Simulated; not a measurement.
Timings for CHAlF2Si: r²SCAN, PBE0 and more

CHAlF2Si (SMILES C#[Si][Al]([F])[F]) has 6 atoms, and is taken here as neutral and with spin multiplicity 1. A geometry optimisation at the PBE0-D4/def2-TZVP level (173 basis functions) finished in 97 s, on 2 threads of an Arm Neoverse V2. Every run below took under five minutes.

Neighbour distances: Al–Si 2.38 Å, Al–F 1.66 Å, Si–C 1.71 Å, C–H 1.08 Å. Single points, computed with an electronic-structure code. Hardware for each run: 1 thread of an Arm Neoverse V2.

Method     Basis                    Energy (hartree)  HOMO–LUMO gap (eV)  Wall time  Notes
r²SCAN-D4  def2-SVP (83 functions)  −769.81067        2.69                2.5 s      no search from other starts
HF         STO-3G (34 functions)    −758.53352        –                   0.22 s

No ratio is drawn from the two times, since the runs differ in settings.

Neighbour distances at the start: Al–Si 2.38 Å, Al–F 1.66 Å, Si–C 1.71 Å, C–H 1.08 Å. Geometry optimisation, computed with an electronic-structure code. Settings: def2-TZVP (173 functions). PBE0-D4 took 97 s on 2 threads of an Arm Neoverse V2. Result: energy −770.06773 hartree, dipole 2.56 D.

The PBE0-D4/def2-TZVP run was launched with:
    dft run in.yaml --threads 2 --pin off --events-out ev --progress --plain --max-ram 4352MiB

Times are wall-clock times, each measured once on a host shared with other jobs, which makes it rough. The times of the program are those of a development build of December 2026. Unless noted, its times include a search for a lower state from other starts. The results hold for the settings shown, and need not be converged.
